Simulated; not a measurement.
# The cost of calculations on C2H3AlF2Zn

C2H3AlF2Zn has 9 atoms, and is taken here as neutral and with spin multiplicity 1. A run at the r²SCAN-D4/def2-SVP level (120 basis functions) needed 3.3 s, on 2 threads of an Arm Neoverse V1. Every run below took under ten seconds.

Neighbour distances include: Zn–Al 2.75 Å, Zn–C 2.08 Å, Al–F 1.69 Å, Al–C 2.10 Å. Single points, run with an electronic-structure code. Each one ran with 2 threads of an Arm Neoverse V1.
- r²SCAN-D4 (def2-SVP, 120 functions; no search from other starts): 3.3 s; energy −2298.87608 hartree
- HF (STO-3G, 50 functions): 1.3 s; energy −2268.92275 hartree

No ratio is drawn from the two times, since the runs differ in settings.

The r²SCAN-D4/def2-SVP run was launched with `dft run input.yaml --threads 2 --pin off --max-ram 4350MiB --events-out events.jsonl --progress --plain --runs-dir runs`.

Each time is the wall time of a single run on a shared host, where other jobs can slow it. The program was a development build of December 2026, and later builds may differ in speed. Unless noted, its times include a search for a lower state from other starts. Results belong to these settings; their convergence is not shown here.
